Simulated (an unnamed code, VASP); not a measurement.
# Timings for NaScTe2: r²SCAN

The system is a crystal of composition NaScTe2. A relaxation of cell and atoms at the r²SCAN+rVV10 level (8 atoms, 6×6×6 k mesh) needed 1.9 h in VASP, with 1 MPI rank on an Intel Xeon (Emerald Rapids).

Starting cell: 8 atoms, space group I4_1/amd, edges of 7.446 Å, angles of 132.7°, 132.7° and 69.1°, 27.35 Å³ per atom. Relaxation of cell and atoms, run with VASP 6.6.1. Settings: plane waves to 600 eV with PAW (Na_pv, Sc_sv, Te); a 6×6×6 k mesh; no spin polarisation. r²SCAN+rVV10 took 1.9 h with 1 MPI rank on an Intel Xeon (Emerald Rapids). Result: relaxed volume 27.90 Å³/atom, gap 0.85 eV.

The time of r²SCAN+rVV10 includes a first step with PBE, which took 4.7 min.

Starting cell: 8 atoms, space group P1, edges of 7.487, 7.342 and 7.394 Å, angles of 131.8°, 132.3° and 70.1°, 27.49 Å³ per atom. Relaxation of cell and atoms, run with the unnamed code. Settings: plane waves to 420 eV with PAW; a 4×4×4 k mesh; no spin polarisation; PBEsol. Result: relaxed volume 27.35 Å³/atom, gap 0.48 eV.

Each step of the r²SCAN+rVV10 run was launched with `mpirun -np 1 vasp_std > vasp.out`.

Each time is the wall time of a single run on a shared host, where other jobs can slow it. Gaps are read on the k mesh, which can miss the band edges. The results hold for the settings shown, and need not be converged.
